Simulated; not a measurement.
# C4Ga at 6 levels of theory: results, times and hardware

C4Ga has 5 atoms, and is taken here with a charge of −1 and with spin multiplicity 1. A run at the CCSD(T)/def2-TZVPPD level (202 basis functions) needed 24 s, on 4 threads of an AMD EPYC 9R45 (Zen 5), building on an earlier run. Every run below took under a minute.

Neighbour distances: Ga–C 2.22 Å, C–C 1.28 to 1.38 Å. Single points, computed with an electronic-structure code. Settings: no search from other starts; started from an earlier run. Each run used 4 threads of an AMD EPYC 9R45 (Zen 5).

| Method | Basis | Energy (hartree) | Correlation energy (hartree) | HOMO–LUMO gap (eV) | Wall time | Notes |
| --- | --- | --- | --- | --- | --- | --- |
| LDA | def2-TZVPD (202 functions) | −2072.78427 | – | 3.06 | 0.65 s |  |
| PBE-D4 | def2-TZVPD (202 functions) | −2076.73289 | – | 3.08 | 1.2 s | also forces |
| r²SCAN-D4 | def2-TZVPD (202 functions) | −2077.10449 | – | 3.43 | 1.7 s |  |
| PBE0-D4 | def2-TZVPD (202 functions) | −2076.76442 | – | 4.80 | 1.6 s |  |
| B2PLYP | def2-TZVPD (202 functions) | −2076.71868 | – | – | 2.2 s | 13 frozen orbitals |
| CCSD(T) | def2-TZVPPD (202 functions) | −2075.48298 | −0.85581 | – | 24 s | 13 frozen orbitals |

No ratio to PBE-D4/def2-TZVPD is drawn for the higher levels, since the runs differ in settings.

The CCSD(T)/def2-TZVPPD run was launched with `dft run in.yaml --threads 4 --pin off --events-out ev --progress --plain --max-ram 4787MiB`.

Times are wall-clock times, each measured once on a host shared with other jobs, which makes it rough. The program was a development build of December 2026, and later builds may differ in speed. The results hold for the settings shown, and need not be converged.
